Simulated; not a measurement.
# What PBE and CCSDT(Q) cost for PBr

PBr has 2 atoms, and is taken here with a charge of −1 and with spin multiplicity 4, which need not be its ground state. A run at the CCSDT(Q)/aug-cc-pVDZ level (63 basis functions) needed 2.0 min, on 1 thread of an Intel Xeon at 2.5 GHz. Every run below took under five minutes.

Neighbour distances: P–Br 2.32 Å. Single points, computed with an electronic-structure code. Settings: aug-cc-pVDZ (63 functions); unrestricted. Each one ran with 1 thread of an Intel Xeon at 2.5 GHz.

| Method | Energy (hartree) | Correlation energy (hartree) | Wall time | Notes |
| --- | --- | --- | --- | --- |
| PBE | −2914.92209 | – | 2.5 s |  |
| r²SCAN | −2915.42349 | – | 7.0 s | also forces |
| HF | −2913.11616 | – | 3.5 s |  |
| B3LYP | −2915.50853 | – | 5.5 s |  |
| HSE06 | −2915.03499 | – | 6.0 s |  |
| PBE0 | −2915.03686 | – | 6.5 s | also forces |
| B2PLYP | −2914.89885 | – | 6.0 s | 19 frozen orbitals |
| MP2 | −2913.35211 | −0.23595 | 3.8 s | 14 frozen orbitals |
| RPA@PBE | −2913.47041 | −0.37907 | 4.0 s | 19 frozen orbitals |
| CCSD(T) | −2913.36866 | −0.25249 | 22 s | 19 frozen orbitals; also forces |
| CCSDT(Q) | −2913.37032 | −0.25416 | 2.0 min | 19 frozen orbitals |

No ratio to PBE is drawn for the higher levels, because of different settings or searches for a lower state. The highest filled level lies above zero in at least one run, where the extra charge is then held only by the finite basis. CCSDT(Q) lies 1.66 millihartree below CCSD(T).

The CCSDT(Q) run was launched with `dft run in.yaml --threads 1 --pin off --events-out ev --progress --plain --max-ram 2393MiB`.

Times are wall-clock times, each measured once on a host shared with other jobs, which makes it rough. The program was a development build of December 2026, and later builds may differ in speed. Unless noted, its times include a search for a lower state from other starts. The results hold for the settings shown, and need not be converged.
